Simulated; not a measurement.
# Mg2B2O5: results and run times by method

The system is a periodic cell of composition Mg2B2O5. A run at the r²SCAN level (18 atoms, 8×4×4 k mesh) finished in 2.5 min, on 4 threads of an Arm Neoverse V1. Every run below took under five minutes.

Cell: 18 atoms, space group P-1, edges of 3.164, 6.215 and 9.314 Å, angles of 104.7°, 90.8° and 91.8°, 9.83 Å³ per atom. Single points with forces, stress, bands on a path, DOS, populations and fields on a grid, computed with an electronic-structure code. Settings: an 8×4×4 k mesh; no spin polarisation. Hardware for each run: 4 threads of an Arm Neoverse V1.
- LDA (plane waves to 420 eV with PAW): 90 s; gap 4.90 eV, pressure −8.8 GPa, largest force 0.275 eV/Å
- PBE (plane waves to 420 eV with PAW): 90 s; gap 5.10 eV, pressure 0.0 GPa, largest force 0.003 eV/Å
- r²SCAN (plane waves to 500 eV with PAW): 2.5 min; gap 5.79 eV, pressure −4.9 GPa, largest force 0.256 eV/Å

No ratio to PBE is drawn for r²SCAN, since the runs differ in settings.

The r²SCAN run was launched with `dft run input.yaml --threads 4 --pin off --max-ram 9216MiB --backend cpu --events-out ev --progress --plain --runs-dir out`.

Times are wall-clock times, each measured once on a shared host, where other jobs can slow it. The times of the program are those of a development build of December 2026. Gaps are read on the k mesh, which can miss the band edges. The results hold for the settings shown, and need not be converged.
